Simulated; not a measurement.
# Timings for MoPd3Sb4: PBEsol and r²SCAN

The system is a crystal of composition MoPd3Sb4. A relaxation of cell and atoms at the r²SCAN+rVV10 level (8 atoms, 8×8×8 k mesh) took 2.4 min, on 4 threads of an Arm Neoverse V1.

Starting cell: 8 atoms, space group R-3m, edges of 16.350 Å, angles of 11.6°, 19.19 Å³ per atom. Relaxation of cell and atoms, run with an electronic-structure code. Settings: plane waves to 500 eV with PAW; an 8×8×8 k mesh; no spin polarisation. r²SCAN+rVV10 took 2.4 min on 4 threads of an Arm Neoverse V1. Result: relaxed volume 19.45 Å³/atom, no gap.

Starting cell: 8 atoms, space group P1, edges of 16.326, 16.272 and 16.350 Å, angles of 11.5°, 11.7° and 11.5°, 18.96 Å³ per atom. Relaxation of cell and atoms, run with an electronic-structure code. Settings: plane waves to 420 eV with PAW; a 6×6×6 k mesh; no spin polarisation. PBEsol took 3.4 min on 4 threads of an Arm Neoverse V1. Result: relaxed volume 19.20 Å³/atom, no gap.

The r²SCAN+rVV10 run was launched with `dft run input.yaml --threads 4 --pin off --max-ram 4608MiB --backend cpu --events-out ev --progress --plain --runs-dir out`.

Each time is the wall time of a single run on a shared host, where other jobs can slow it. The times of the program are those of a development build of December 2026. Results belong to these settings; their convergence is not shown here.
